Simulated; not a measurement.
Timings for NiCl2: PBE and HSE06

The system is a crystal of composition NiCl2. A run at the HSE06 level (3 atoms, 6×6×4 k mesh) finished in 83 s, on 2 threads of an Arm Neoverse V1, building on an earlier run. Every run below took under five minutes.

Cell: 3 atoms, space group P-3m1, edges of 3.542, 3.542 and 6.617 Å, angles of 90°, 90° and 120°, 23.96 Å³ per atom. Single points with forces, stress and populations, computed with an electronic-structure code. Settings: plane waves to 420 eV with PAW. Hardware for each run: 2 threads of an Arm Neoverse V1.

Method  k mesh  Gap (eV)  Pressure (GPa)  Largest force (eV/Å)  Net moment (μB)  Wall time  Notes
PBE+U   8×8×4   none      −3.5            0.444                 –                4.2 s      U = 6.2 eV on Ni; no spin polarisation
HSE06   6×6×4   4.26      −2.1            0.312                 2.00             83 s       spin-polarised; started from an earlier run; also fields on a grid

No ratio is drawn from the two times, since the runs differ in settings.

The HSE06 run was launched with:
    dft run input.yaml --threads 2 --pin off --max-ram 2662MiB --backend cpu --events-out ev --progress --plain --runs-dir out

Each time is the wall time of a single run on a host shared with other jobs, which makes it rough. The program was a development build of December 2026, and later builds may differ in speed. With spin, its times can include a search for a lower state. Gaps are read on the k mesh, which can miss the band edges. The results hold for the settings shown, and need not be converged.
